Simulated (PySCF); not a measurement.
What B97-D and PBE0 cost for C6H9NO2

C6H9NO2 (SMILES CC(=O)C1CC1NC=O) has 18 atoms, and is taken here as neutral and with spin multiplicity 1. An NMR calculation at the PBE0/6-31++G** level (216 basis functions) took 35 s in PySCF, on 1 thread of an Arm Neoverse V1.

Neighbour distances include: C–O 1.20 to 1.21 Å, C–N 1.35 to 1.42 Å, C–C 1.48 to 1.53 Å, N–H 1.01 Å. NMR calculations, computed with PySCF 2.14.0 (with in-house routines). Settings: density fitting. Hardware for each run: 1 thread of an Arm Neoverse V1.

Method  Basis                      Mean C shielding (ppm)  Mean H shielding (ppm)  HOMO–LUMO gap (eV)  Wall time  Notes
B97-D   pcSseg-1 (198 functions)   102.5                   28.80                   4.14                52 s       also field gradients and a triplet excitation
PBE0    6-31++G** (216 functions)  120.6                   28.71                   6.52                35 s

No cost ratio is given, since the runs differ in settings.

Each time is the wall time of a single run on a host shared with other jobs, which makes it rough. Results belong to these settings; their convergence is not shown here.
